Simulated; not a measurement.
# What PBEsol and r²SCAN cost for Cu3TlS2

The system is a crystal of composition Cu3TlS2. A relaxation of cell and atoms at the r²SCAN+rVV10 level (6 atoms, 6×6×4 k mesh) needed 3.5 min, on 2 threads of an Intel Xeon at 2.5 GHz (Skylake/Cascade Lake). Every run below took under five minutes.

Starting cell: 6 atoms, space group P-3m1, edges of 5.158, 5.158 and 5.735 Å, angles of 90°, 90° and 120°, 22.02 Å³ per atom. Relaxation of cell and atoms, computed with an electronic-structure code. Settings: plane waves to 500 eV with PAW; a 6×6×4 k mesh; no spin polarisation. r²SCAN+rVV10 took 3.5 min on 2 threads of an Intel Xeon at 2.5 GHz (Skylake/Cascade Lake). Result: relaxed volume 22.05 Å³/atom, gap 0.78 eV.

Starting cell: 6 atoms, space group P-3m1, edges of 4.864, 4.864 and 5.253 Å, angles of 90°, 90° and 120°, 17.94 Å³ per atom. Relaxation of cell and atoms, run with an electronic-structure code. Further output: fields on a grid. Settings: plane waves to 420 eV with PAW; a 6×6×4 k mesh; no spin polarisation. PBEsol took 2.1 min on 2 threads of an Intel Xeon at 2.5 GHz (Skylake/Cascade Lake). Result: relaxed volume 22.02 Å³/atom, gap 0.59 eV.

The r²SCAN+rVV10 run was launched with `dft run input.yaml --threads 2 --pin off --max-ram 2211MiB --backend cpu --events-out ev --progress --plain --runs-dir out`.

Each time is the wall time of a single run on a shared host, where other jobs can slow it. The times of the program are those of a development build of December 2026. Gaps are read on the k mesh, which can miss the band edges. Results belong to these settings; their convergence is not shown here.
